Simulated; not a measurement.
# C3H4AlGa at 2 levels of theory: results, times and hardware

C3H4AlGa has 9 atoms, and is taken here as neutral and with spin multiplicity 1. A run at the CCSD(T)/def2-SVP level (112 basis functions) took 21 s, on 2 threads of an Intel Xeon at 2.5 GHz (Skylake/Cascade Lake).

Neighbour distances include: Ga–Al 2.98 Å, Ga–C 2.14 Å, Al–C 1.91 to 2.16 Å, C–C 1.41 to 1.46 Å. Single points, run with an electronic-structure code. Each run used 2 threads of an Intel Xeon at 2.5 GHz (Skylake/Cascade Lake).

| Method | Basis | Energy (hartree) | Correlation energy (hartree) | Wall time | Notes |
| --- | --- | --- | --- | --- | --- |
| MP2 | def2-TZVPP (239 functions) | −2281.85182 | −0.77645 | 18 s | 17 frozen orbitals |
| CCSD(T) | def2-SVP (112 functions) | −2281.33230 | −0.71920 | 21 s | 17 frozen orbitals |

No ratio is drawn from the two times, since the runs differ in settings.

The CCSD(T)/def2-SVP run was launched with `dft run input.yaml --threads 2 --pin off --max-ram 4350MiB --events-out events.jsonl --progress --plain --runs-dir runs`.

Each time is the wall time of a single run on a host shared with other jobs, which makes it rough. The program was a development build of December 2026, and later builds may differ in speed. Unless noted, its times include a search for a lower state from other starts. The results hold for the settings shown, and need not be converged.
